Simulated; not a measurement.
How long does CCSD(T) take for CH4ClFOSi?

CH4ClFOSi (SMILES OC(F)([SiH3])Cl) has 9 atoms, and is taken here as neutral and with spin multiplicity 1. A run at the CCSD(T)/def2-TZVPP level (233 basis functions) finished in 80 s, on 4 threads of an AMD EPYC 7B13 (Zen 3). Every run below took under five minutes.

Neighbour distances include: C–Cl 1.82 Å, Si–C 1.92 Å, C–F 1.37 Å, C–O 1.35 Å. Single points, computed with an electronic-structure code. Each one ran with 4 threads of an AMD EPYC 7B13 (Zen 3).

Method        Basis                       Energy (hartree)  Correlation energy (hartree)  HOMO–LUMO gap (eV)  Dipole (D)  Wall time  Notes
LDA           def2-TZVPP (233 functions)  −961.19630        –                             6.22                –           0.90 s
BLYP-D4       def2-TZVPP (233 functions)  −965.35111        –                             6.30                –           1.5 s
B97M-V        def2-TZVPP (233 functions)  −965.12374        –                             6.95                –           5.0 s
r²SCAN-D4     def2-TZVPP (233 functions)  −965.22497        –                             6.91                0.90        3.1 s      also forces
CAM-B3LYP-D4  def2-TZVPP (233 functions)  −965.33969        –                             11.13               –           2.7 s
HSE06-D4      def2-TZVPP (233 functions)  −964.86596        –                             7.89                –           2.5 s
PBE0-D4       def2-TZVPP (233 functions)  −964.89015        –                             8.68                –           2.4 s
PBE-QIDH      def2-TZVPP (233 functions)  −964.68640        –                             –                   –           4.1 s      13 frozen orbitals
MP2           def2-QZVPP (431 functions)  −964.11828        −1.05305                      –                   –           15 s       13 frozen orbitals
RPA@PBE       def2-TZVPP (233 functions)  −964.52364        −1.56013                      –                   –           3.3 s      13 frozen orbitals
CCSD(T)       def2-TZVPP (233 functions)  −964.08183        −1.04784                      –                   –           80 s       13 frozen orbitals

On like hardware and at like settings, PBE-QIDH/def2-TZVPP took about 2.7 times as long as BLYP-D4/def2-TZVPP, RPA@PBE/def2-TZVPP about 2.2 times and CCSD(T)/def2-TZVPP about 53 times. No ratio to BLYP-D4/def2-TZVPP is drawn for r²SCAN-D4/def2-TZVPP or MP2/def2-QZVPP, since the runs differ in settings.

The CCSD(T)/def2-TZVPP run was launched with:
    dft run in.yaml --threads 4 --pin off --events-out ev --progress --plain --max-ram 10444MiB

Times are wall-clock times, each measured once on a shared host, where other jobs can slow it. The program was a development build of December 2026, and later builds may differ in speed. Unless noted, its times include a search for a lower state from other starts. Results belong to these settings; their convergence is not shown here.
